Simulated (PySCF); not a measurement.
# What HCTH407 and PBE0 cost for C2H8O3Si2

C2H8O3Si2 (SMILES O=C(CO[SiH3])O[SiH3]) has 15 atoms, and is taken here as neutral and with spin multiplicity 1. An NMR calculation at the PBE0/pcSseg-1 level (173 basis functions) needed 20 s in PySCF, on 1 thread of an Intel Xeon Platinum 8488C (Sapphire Rapids). Every run below took under a minute.

Neighbour distances include: Si–O 1.62 to 1.67 Å, C–O 1.20 to 1.38 Å, C–C 1.52 Å, Si–H 1.45 to 1.47 Å. NMR calculations, run with PySCF 2.14.0 (with in-house routines). Settings: pcSseg-1 (173 functions); density fitting. Hardware for each run: 1 thread of an Intel Xeon Platinum 8488C (Sapphire Rapids).

| Method | Mean C shielding (ppm) | Mean H shielding (ppm) | HOMO–LUMO gap (eV) | Wall time |
| --- | --- | --- | --- | --- |
| HCTH407 | 64.6 | 26.88 | 5.38 | 27 s |
| PBE0 | 64.4 | 26.93 | 8.06 | 20 s |

With matching settings and hardware, PBE0 took about 0.74 times as long as HCTH407. A ratio under one can come from fewer iterations or a quieter host.

Times are wall-clock times, each measured once on a shared host, where other jobs can slow it. The results hold for the settings shown, and need not be converged.
